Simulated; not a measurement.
# Timings for Si3Se3F6: PBE, PBE0 and more

Si3Se3F6 has 12 atoms, and is taken here as neutral and with spin multiplicity 3, which need not be its ground state. A run at the PBE0-D4/def2-TZVP level (441 basis functions) needed 13 s, on one NVIDIA H100 GPU and 2 threads of an AMD EPYC 7R13 (Zen 3). Every run below took under a minute.

Neighbour distances: Si–Se 2.28 Å, Si–F 1.62 Å. Single points, run with an electronic-structure code. Settings: def2-TZVP (441 functions); unrestricted; no search from other starts; density fitting. Each one ran with one NVIDIA H100 GPU and 2 threads of an AMD EPYC 7R13 (Zen 3).
- PBE-D4 (started from an earlier run): 12 s; energy −8670.90027 hartree
- r²SCAN-D4 (started from an earlier run): 14 s; energy −8672.61533 hartree
- PBE0-D4: 13 s; energy −8671.18007 hartree

No ratio to PBE-D4 is drawn for r²SCAN-D4 or PBE0-D4, because of different settings or a start from an earlier run.

The PBE0-D4 run was launched with `dft run in.yaml --threads 2 --pin off --events-out ev --progress --plain --max-ram 32768MiB --backend cuda --devices 0, --max-vram 18GiB`.

Each time is the wall time of a single run on a host shared with other jobs, which makes it rough. Other jobs may have used the GPU too. The program was a development build of December 2026, and later builds may differ in speed. Results belong to these settings; their convergence is not shown here.
